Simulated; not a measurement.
# The cost of calculations on C2H6N

C2H6N has 9 atoms, and is taken here with a charge of +1 and with spin multiplicity 1. A run at the MP2/def2-QZVPP level (348 basis functions) needed 6.4 s, on 4 threads of an Intel Xeon Platinum 8488C (Sapphire Rapids). Every run below took under a minute.

Neighbour distances: C–N 1.43 Å, C–H 1.09 to 1.10 Å. Single points, run with an electronic-structure code. Each run used 4 threads of an Intel Xeon Platinum 8488C (Sapphire Rapids).

| Method | Basis | Energy (hartree) | Correlation energy (hartree) | Wall time | Notes |
| --- | --- | --- | --- | --- | --- |
| PBE-D4 | def2-TZVPP | −134.03805 | – | 0.66 s |  |
| r²SCAN-D4 | def2-TZVPP | −134.12693 | – | 1.1 s |  |
| B3LYP-D4 | def2-TZVPP | −134.22163 | – | 0.86 s |  |
| PBE0-D4 | def2-TZVPP | −134.04540 | – | 0.72 s |  |
| ωB97M-V | def2-TZVPP | −134.13597 | – | 2.2 s |  |
| B2PLYP | def2-TZVPP | −134.08317 | – | 1.6 s | 3 frozen orbitals |
| MP2 | def2-QZVPP (348 functions) | −133.89078 | −0.54469 | 6.4 s | 3 frozen orbitals |
| CCSD(T) | def2-TZVPP | −133.91920 | −0.57953 | 11 s | 3 frozen orbitals |

On like hardware and at like settings, ωB97M-V/def2-TZVPP took about 2.1 times as long as r²SCAN-D4/def2-TZVPP, B2PLYP/def2-TZVPP about 1.5 times and CCSD(T)/def2-TZVPP about 10 times. No ratio to r²SCAN-D4/def2-TZVPP is drawn for B3LYP-D4/def2-TZVPP, PBE0-D4/def2-TZVPP or MP2/def2-QZVPP, because of different settings or a very short run.

The MP2/def2-QZVPP run was launched with `dft run input.yaml --threads 4 --pin off --max-ram 10240MiB --backend cpu --events-out ev --progress --plain --runs-dir out`.

Each time is the wall time of a single run on a host shared with other jobs, which makes it rough. The times of the program are those of a development build of December 2026. Unless noted, its times include a search for a lower state from other starts. The results hold for the settings shown, and need not be converged.
